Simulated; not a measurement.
ZrNH4SF3: results and run times by method

ZrNH4SF3 has 10 atoms, and is taken here as neutral and with spin multiplicity 1. A geometry optimisation at the B3LYP-D4/def2-SVP level (125 basis functions) needed 2.1 min, on 4 threads of an Arm Neoverse N1.

Neighbour distances at the start: Zr–F 1.91 Å, Zr–N 2.15 Å, S–H 1.35 to 1.38 Å, N–H 1.02 Å. No bond of normal length joins ZrNH2F3 and H2S, which come within 2.26 Å. Geometry optimisation, computed with an electronic-structure code. Settings: def2-SVP (125 functions); core potential. B3LYP-D4 took 2.1 min on 4 threads of an Arm Neoverse N1. Result: energy −801.88291 hartree, dipole 5.26 D.

Neighbour distances at the start: Zr–F 1.90 to 1.91 Å, Zr–N 2.15 Å, S–H 1.34 to 1.37 Å, N–H 1.01 Å. No bond of normal length joins ZrNH2F3 and H2S, which come within 2.27 Å. Geometry optimisation, run with an electronic-structure code. Settings: def2-SVP (125 functions); core potential. HF took 84 s on 2 threads of an AMD EPYC 7R43 (Zen 3). Result: energy −799.04578 hartree, dipole 5.44 D.

The B3LYP-D4 run was launched with:
    dft run input.yaml --threads 4 --pin off --max-ram 5120MiB --backend cpu --events-out ev --progress --plain --runs-dir out

Each time is the wall time of a single run on a host shared with other jobs, which makes it rough. The times of the program are those of a development build of December 2026. Unless noted, its times include a search for a lower state from other starts. The results hold for the settings shown, and need not be converged.
